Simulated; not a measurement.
# The cost of calculations on Si12O22

The system is a supercell of composition Si12O22. A run at the HSE06 level (34 atoms, 1×1×1 shifted k mesh) finished in 15 s, on 8 threads of an Intel Xeon Platinum 8259CL (Cascade Lake), building on an earlier run. Every run below took under a minute.

Cell: 34 atoms, edges of 7.454, 7.454 and 10.042 Å, angles of 70.3°, 70.3° and 71.4°, 14.15 Å³ per atom. Single points with forces, computed with an electronic-structure code. Settings: a 1×1×1 shifted k mesh; no spin polarisation. Each one ran with 8 threads of an Intel Xeon Platinum 8259CL (Cascade Lake).
- LDA (plane waves to 420 eV with PAW (an earlier set)): 2.0 s; gap 4.00 eV, largest force 0.430 eV/Å
- PBE (plane waves to 550 eV with PAW (an earlier set)): 2.7 s; gap 4.16 eV, largest force 0.014 eV/Å
- r²SCAN (plane waves to 500 eV with PAW (an earlier set)): 4.3 s; gap 4.63 eV, largest force 0.380 eV/Å
- HSE06 (plane waves to 420 eV with PAW (an earlier set); started from an earlier run; also populations and analysis of states): 15 s; gap 5.43 eV, largest force 0.484 eV/Å

No ratio to PBE is drawn for r²SCAN or HSE06, since the runs differ in settings. The gap is 1.43 eV wider with HSE06 than with LDA.

The HSE06 run was launched with `dft run input.yaml --threads 8 --pin off --max-ram 18841MiB --backend cpu --events-out ev --progress --plain --runs-dir out`.

Times are wall-clock times, each measured once on a host shared with other jobs, which makes it rough. The program was a development build of December 2026, and later builds may differ in speed. Gaps lie between the cell's highest filled and lowest empty level on the k mesh. The 1×1×1 mesh is coarse, and a denser one would cost more. Results belong to these settings; their convergence is not shown here.
